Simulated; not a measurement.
# C5H3ClFN: results and run times by method

C5H3ClFN (SMILES Fc1ccncc1Cl) has 11 atoms, and is taken here as neutral and with spin multiplicity 1. A run at the CCSD(T)/def2-SVP level (131 basis functions) needed 21 s, on 4 threads of an Arm Neoverse V1.

Neighbour distances include: C–Cl 1.72 Å, C–F 1.32 Å, C–N 1.33 Å, C–C 1.39 to 1.40 Å. Single points, computed with an electronic-structure code. Each one ran with 4 threads of an Arm Neoverse V1.

| Method | Basis | Energy (hartree) | Correlation energy (hartree) | Wall time | Notes |
| --- | --- | --- | --- | --- | --- |
| MP2 | def2-TZVPP (301 functions) | −806.00475 | −1.40259 | 8.1 s | 12 frozen orbitals |
| CCSD(T) | def2-SVP (131 functions) | −805.23622 | −1.19320 | 21 s | 12 frozen orbitals |

No cost ratio is given, since the runs differ in settings.

Another geometry was used too. Neighbour distances include: C–Cl 1.72 Å, C–F 1.34 Å, C–N 1.32 Å, C–C 1.38 to 1.39 Å. Single point, run with an electronic-structure code. Settings: def2-SVP (131 functions); no search from other starts. r²SCAN-D4 took 1.8 s on 4 threads of an Arm Neoverse V1. Result: energy −806.50566 hartree.

The CCSD(T)/def2-SVP run was launched with `dft run input.yaml --threads 4 --pin off --max-ram 7830MiB --events-out events.jsonl --progress --plain --runs-dir runs`.

Each time is the wall time of a single run on a host shared with other jobs, which makes it rough. The times of the program are those of a development build of December 2026. Unless noted, its times include a search for a lower state from other starts. Results belong to these settings; their convergence is not shown here.
